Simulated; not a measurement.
# The cost of calculations on Ag3Cu5O4

The system is a periodic cell of composition Ag3Cu5O4. A run at the HSE06 level (48 atoms, 1×1×1 shifted k mesh) took 45 s, on one NVIDIA H100 GPU and 2 threads of an AMD EPYC 7R13 (Zen 3).

Cell: 48 atoms, space group P1, edges of 8.826 Å, angles of 90°, 14.33 Å³ per atom. Single point with forces, populations and analysis of states, computed with an electronic-structure code. Settings: plane waves to 420 eV with PAW; a 1×1×1 shifted k mesh; no spin polarisation; symmetry off. HSE06 took 45 s on one NVIDIA H100 GPU and 2 threads of an AMD EPYC 7R13 (Zen 3). Result: gap 2.27 eV, largest force 0.151 eV/Å.

At one k point in this cell, the results of HSE06 may be off.

Starting cell: 48 atoms, space group P1, edges of 8.813 Å, angles of 90°, 14.26 Å³ per atom. Relaxation of the atoms and part of the cell, run with an electronic-structure code. Further output: populations and fields on a grid. Settings: plane waves to 420 eV with PAW; a 1×1×1 shifted k mesh; no spin polarisation; symmetry off. PBEsol took 23 s on one NVIDIA H100 GPU and 2 threads of an AMD EPYC 7R13 (Zen 3). Result: relaxed volume 14.33 Å³/atom, gap 0.84 eV.

The HSE06 run was launched with `dft run in.yaml --threads 2 --pin off --max-ram 19000MiB --runs-dir r --events-out ev --progress --plain --backend cuda --devices 0, --max-vram 18GiB`.

Times are wall-clock times, each measured once on a host shared with other jobs, which makes it rough. Other jobs may have used the GPU too. The program was a development build of December 2026, and later builds may differ in speed. Gaps are read on the k mesh, which can miss the band edges. The 1×1×1 mesh is coarse, and a denser one would cost more. The results hold for the settings shown, and need not be converged.
